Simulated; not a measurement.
# Timings for C5H4N2O2: r²SCAN, CCSD(T) and more

C5H4N2O2 (SMILES O=Cc1cc(C=O)[nH]n1) has 13 atoms, and is taken here as neutral and with spin multiplicity 1. A run at the CCSD(T)/def2-SVP level (146 basis functions) took 2.9 min, on 2 threads of an AMD EPYC (Zen 3). Every run below took under five minutes.

Neighbour distances include: C–O 1.21 Å, N–N 1.32 Å, C–N 1.34 to 1.37 Å, C–C 1.39 to 1.47 Å. Single points, computed with an electronic-structure code. Each one ran with 2 threads of an AMD EPYC (Zen 3).
- MP2 (def2-TZVPP, 335 functions; 9 frozen orbitals): 60 s; energy −452.05862 hartree, correlation energy −1.63248 hartree
- CCSD(T) (def2-SVP, 146 functions; 9 frozen orbitals): 2.9 min; energy −451.31447 hartree, correlation energy −1.40918 hartree

No cost ratio is given, since the runs differ in settings.

Another geometry was used too. Neighbour distances include: C–O 1.20 to 1.21 Å, N–N 1.30 Å, C–N 1.34 to 1.36 Å, C–C 1.39 to 1.46 Å. Single point, computed with an electronic-structure code. Settings: def2-SVP (146 functions); no search from other starts. r²SCAN-D4 took 5.1 s on 2 threads of an AMD EPYC (Zen 3). Result: energy −452.28184 hartree, HOMO–LUMO gap 3.27 eV.

The CCSD(T)/def2-SVP run was launched with `dft run input.yaml --threads 2 --pin off --max-ram 5220MiB --events-out events.jsonl --progress --plain --runs-dir runs`.

Times are wall-clock times, each measured once on a shared host, where other jobs can slow it. The times of the program are those of a development build of December 2026. Unless noted, its times include a search for a lower state from other starts. Results belong to these settings; their convergence is not shown here.
